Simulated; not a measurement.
# The cost of calculations on C7H8S

C7H8S (SMILES SC1C2C3C2C2C1C32) has 16 atoms, and is taken here as neutral and with spin multiplicity 1. A run at the r²SCAN-D4/def2-SVP level (156 basis functions) finished in 2.9 s, on 4 threads of an Arm Neoverse V1. Every run below took under ten seconds.

Neighbour distances: C–S 1.83 Å, C–C 1.50 to 1.54 Å, S–H 1.33 Å, C–H 1.07 to 1.09 Å. Single points, computed with an electronic-structure code. Each one ran with 4 threads of an Arm Neoverse V1.

| Method | Basis | Energy (hartree) | Wall time | Notes |
| --- | --- | --- | --- | --- |
| r²SCAN-D4 | def2-SVP (156 functions) | −669.14099 | 2.9 s | no search from other starts |
| HF | STO-3G (52 functions) | −659.58430 | 0.26 s |  |

No ratio is drawn from the two times, since the runs differ in settings.

The r²SCAN-D4/def2-SVP run was launched with `dft run input.yaml --threads 4 --pin off --max-ram 7830MiB --events-out events.jsonl --progress --plain --runs-dir runs`.

Each time is the wall time of a single run on a host shared with other jobs, which makes it rough. The program was a development build of December 2026, and later builds may differ in speed. Unless noted, its times include a search for a lower state from other starts. Results belong to these settings; their convergence is not shown here.
